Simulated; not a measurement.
# Timings for AlSiNH4F2: HF and r²SCAN

AlSiNH4F2 (SMILES [F][AlH-]([F])[NH+]=[SiH2]) has 9 atoms, and is taken here as neutral and with spin multiplicity 1. A run at the r²SCAN-D4/def2-SVP level (98 basis functions) needed 0.90 s, on 2 threads of an Intel Xeon 6975P-C (Granite Rapids).

Neighbour distances include: Al–F 1.66 to 1.70 Å, Si–N 1.64 Å, Al–N 2.02 Å, Si–H 1.46 Å. Single points, run with an electronic-structure code. Each one ran with 2 threads of an Intel Xeon 6975P-C (Granite Rapids).
- r²SCAN-D4 (def2-SVP, 98 functions; no search from other starts): 0.90 s; energy −788.37108 hartree, HOMO–LUMO gap 3.08 eV
- HF (STO-3G, 37 functions): 0.12 s; energy −776.77865 hartree

No ratio is drawn from the two times, since the runs differ in settings.

The r²SCAN-D4/def2-SVP run was launched with `dft run input.yaml --threads 2 --pin off --max-ram 4350MiB --events-out events.jsonl --progress --plain --runs-dir runs`.

Times are wall-clock times, each measured once on a host shared with other jobs, which makes it rough. The times of the program are those of a development build of December 2026. Unless noted, its times include a search for a lower state from other starts. Results belong to these settings; their convergence is not shown here.
